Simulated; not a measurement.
# NiGa48N48 at 2 levels of theory: results, times and hardware

The system is a supercell of composition NiGa48N48 with a charge of +1 per cell. A run at the HSE06 level (97 atoms, 1×1×1 shifted k mesh) took 77 s, on one NVIDIA H100 GPU and 4 threads of an AMD EPYC 7R13 (Zen 3). Every run below took under five minutes.

Cell: 97 atoms, edges of 11.150, 11.150 and 10.487 Å, angles of 90°, 90° and 120°, 11.64 Å³ per atom. Single points with forces, computed with an electronic-structure code. Settings: a 1×1×1 shifted k mesh; spin-polarised; total moment held. Each one ran with one NVIDIA H100 GPU and 4 threads of an AMD EPYC 7R13 (Zen 3).

| Method | Basis | Gap (eV) | Largest force (eV/Å) | Net moment (μB) | Wall time |
| --- | --- | --- | --- | --- | --- |
| r²SCAN | PAW (an earlier set), 500 eV | 1.31 | 0.082 | 1.00 | 6.8 s |
| HSE06 | PAW (an earlier set), 420 eV | 3.51 | 0.300 | 1.00 | 77 s |

No ratio is drawn from the two times, since the runs differ in settings.

Each time is the wall time of a single run on a host shared with other jobs, which makes it rough. Other jobs may have used the GPU too. The times of the program are those of a development build of December 2026. With spin, its times can include a search for a lower state. Gaps lie between the cell's highest filled and lowest empty level on the k mesh. Some runs may not have reached the lowest state. The results hold for the settings shown, and need not be converged.
